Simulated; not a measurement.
# C2H5BClFO at 11 levels of theory: results, times and hardware

C2H5BClFO (SMILES CC(Cl)OBF) has 11 atoms, and is taken here as neutral and with spin multiplicity 1. A run at the CCSD(T)/def2-TZVPP level (267 basis functions) finished in 3.2 min, on 4 threads of an Intel Xeon Platinum 8259CL (Cascade Lake). Every run below took under five minutes.

Neighbour distances include: C–Cl 1.80 Å, C–O 1.40 Å, B–F 1.33 Å, B–O 1.35 Å. Single points, run with an electronic-structure code. Each run used 4 threads of an Intel Xeon Platinum 8259CL (Cascade Lake).

| Method | Basis | Energy (hartree) | Correlation energy (hartree) | HOMO–LUMO gap (eV) | Dipole (D) | Wall time | Notes |
| --- | --- | --- | --- | --- | --- | --- | --- |
| LDA | def2-TZVPP (267 functions) | −735.89996 | – | 5.84 | – | 2.0 s |  |
| BLYP-D4 | def2-TZVPP (267 functions) | −739.51590 | – | 5.99 | – | 3.0 s |  |
| B97M-V | def2-TZVPP (267 functions) | −739.41102 | – | 6.79 | – | 10 s |  |
| r²SCAN-D4 | def2-TZVPP (267 functions) | −739.40528 | – | 6.69 | 2.02 | 5.5 s | also forces |
| HSE06-D4 | def2-TZVPP (267 functions) | −739.10173 | – | 7.70 | – | 4.5 s |  |
| PBE0-D4 | def2-TZVPP (267 functions) | −739.12372 | – | 8.49 | – | 4.1 s |  |
| ωB97X-V | def2-TZVPP (267 functions) | −739.42266 | – | 13.19 | – | 9.0 s |  |
| B2PLYP | def2-TZVPP (267 functions) | −739.24885 | – | – | – | 8.0 s | 10 frozen orbitals |
| MP2 | def2-QZVPP (505 functions) | −738.60361 | −1.20258 | – | – | 29 s | 10 frozen orbitals |
| RPA@PBE | def2-TZVPP (267 functions) | −739.07996 | −1.77317 | – | – | 7.0 s | 10 frozen orbitals |
| CCSD(T) | def2-TZVPP (267 functions) | −738.57211 | −1.19672 | – | – | 3.2 min | 10 frozen orbitals |

At the same numerical settings on the same kind of machine, B2PLYP/def2-TZVPP took about 4.1 times as long as LDA/def2-TZVPP, RPA@PBE/def2-TZVPP about 3.6 times and CCSD(T)/def2-TZVPP about 98 times. No ratio to LDA/def2-TZVPP is drawn for r²SCAN-D4/def2-TZVPP or MP2/def2-QZVPP, since the runs differ in settings.

The CCSD(T)/def2-TZVPP run was launched with `dft run in.yaml --threads 4 --pin off --events-out ev --progress --plain --max-ram 10444MiB`.

Each time is the wall time of a single run on a host shared with other jobs, which makes it rough. The times of the program are those of a development build of December 2026. Unless noted, its times include a search for a lower state from other starts. The results hold for the settings shown, and need not be converged.
